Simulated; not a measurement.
# What PBE and CCSD(T) cost for WHO

WHO has 3 atoms, and is taken here as neutral and with spin multiplicity 6, which need not be its ground state. A run at the CCSD(T)/def2-QZVPP level (168 basis functions) needed 23 s, on one NVIDIA H100 GPU and 2 threads of an AMD EPYC 7R13 (Zen 3). Every run below took under five minutes.

Neighbour distances: W–O 1.97 Å, W–H 1.72 Å. Single points, run with an electronic-structure code. Settings: unrestricted; core potential.

| Method | Basis | Energy (hartree) | Correlation energy (hartree) | Dipole (D) | Wall time | Hardware | Notes |
| --- | --- | --- | --- | --- | --- | --- | --- |
| PBE | def2-SVP (51 functions) | −142.62154 | – | – | 13 s | 1 thread, Arm Neoverse V1 |  |
| B97M-V | def2-SVP (51 functions) | −142.63597 | – | – | 94 s | 1 thread, Arm Neoverse V1 |  |
| r²SCAN | def2-SVP (51 functions) | −142.66975 | – | 2.17 | 60 s | 1 thread, Arm Neoverse V1 | also forces |
| HF | def2-SVP (51 functions) | −141.68589 | – | – | 1.7 s | 1 thread, Arm Neoverse V1 |  |
| B3LYP | def2-SVP (51 functions) | −142.68600 | – | – | 10 s | 1 thread, Arm Neoverse V1 |  |
| r²SCAN0 | def2-SVP (51 functions) | −142.60555 | – | – | 29 s | 1 thread, Arm Neoverse V1 |  |
| ωB97M-V | def2-SVP (51 functions) | −142.53848 | – | 2.43 | 67 s | 1 thread, Arm Neoverse V1 | also forces |
| B2PLYP | def2-SVP (51 functions) | −142.38710 | – | – | 11 s | 1 thread, Arm Neoverse V1 | 5 frozen orbitals |
| RPA@PBE | def2-SVP (51 functions) | −142.08508 | −0.46826 | – | 20 s | 1 thread, Arm Neoverse V1 | 5 frozen orbitals |
| CCSD(T) | def2-SVP (51 functions) | −141.95205 | −0.26616 | – | 27 s | 1 thread, Arm Neoverse V1 | 5 frozen orbitals; also forces |
| CCSD(T) | def2-QZVPP (168 functions) | −142.17500 | −0.36771 | – | 23 s | 1 × NVIDIA H100 + 2 threads, AMD EPYC 7R13 (Zen 3) | 5 frozen orbitals |
| CCSDT(Q) | def2-SVP (51 functions) | −141.95425 | −0.26835 | – | 1.9 min | 1 thread, Arm Neoverse V1 | 5 frozen orbitals |

No ratio to PBE/def2-SVP is drawn for the higher levels, because of different hardware or settings or searches for a lower state. CCSDT(Q)/def2-SVP lies 2.20 millihartree below CCSD(T)/def2-SVP.

The CCSD(T)/def2-QZVPP run was launched with `dft run in.yaml --threads 2 --pin off --events-out ev --progress --plain --max-ram 24576MiB --backend cuda --devices 0, --max-vram 18GiB`.

Each time is the wall time of a single run on a host shared with other jobs, which makes it rough. Other jobs may have used the GPU too. The program was a development build of December 2026, and later builds may differ in speed. Unless noted, its times include a search for a lower state from other starts. The results hold for the settings shown, and need not be converged.
